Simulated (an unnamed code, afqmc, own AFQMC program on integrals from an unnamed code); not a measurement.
How long does CCSD(T) take for C3H10GaN?

C3H10GaN has 15 atoms, and is taken here as neutral and with spin multiplicity 3, which need not be its ground state. A run at the CCSD(T)/def2-TZVPP level (312 basis functions) needed 5.7 min in the unnamed code, on one NVIDIA H100 GPU and 1 thread of an AMD EPYC 7R13 (Zen 3).

Neighbour distances include: Ga–N 1.82 Å, Ga–C 1.97 to 1.98 Å, C–C 1.53 Å, N–H 1.01 Å. The geometry need not be a minimum. Single points, run with the unnamed code. Settings: unrestricted. Each one ran with one NVIDIA H100 GPU and 1 thread of an AMD EPYC 7R13 (Zen 3).

Method   Basis                       Energy (hartree)  Correlation energy (hartree)  Wall time  Notes
PBE      def2-TZVP (232 functions)   −2099.32130       –                             5.5 s
r²SCAN   def2-TZVP (232 functions)   −2099.73540       –                             10 s
B3LYP    def2-TZVP (232 functions)   −2099.90567       –                             5.5 s
PBE0     def2-TZVP (232 functions)   −2099.37524       –                             5.0 s
ωB97M-V  def2-TZVP (232 functions)   −2099.62313       –                             25 s
B2PLYP   def2-TZVP (232 functions)   −2099.24493       –                             25 s       18 frozen orbitals
MP2      def2-QZVPP (617 functions)  −2097.93512       −0.84073                      28 s       18 frozen orbitals
CCSD(T)  def2-TZVPP (312 functions)  −2097.92830       −0.88465                      5.7 min    18 frozen orbitals

No ratio to PBE/def2-TZVP is drawn for the higher levels, because of different settings or searches for a lower state.

The geometry is the same as above. Single point, computed with afqmc (an in-house AFQMC program). Settings: def2-SVP (138 functions); unrestricted; 30 correlated electrons; integrals made beforehand. AFQMC/CISD (phaseless, with the CISD trial state; statistical error 0.92 millihartree) result: energy −2097.33219 hartree.

The CCSD(T)/def2-TZVPP run was launched with:
    dft run in.yaml --threads 1 --pin off --events-out ev --progress --plain --max-ram 16896MiB --backend cuda --devices 0, --max-vram 18GiB

Times are wall-clock times, each measured once on a shared host, where other jobs can slow it. Other jobs may have used the GPU too. The times of the unnamed code are those of a development build of December 2026. Unless noted, its times include a search for a lower state from other starts. Results belong to these settings; their convergence is not shown here.
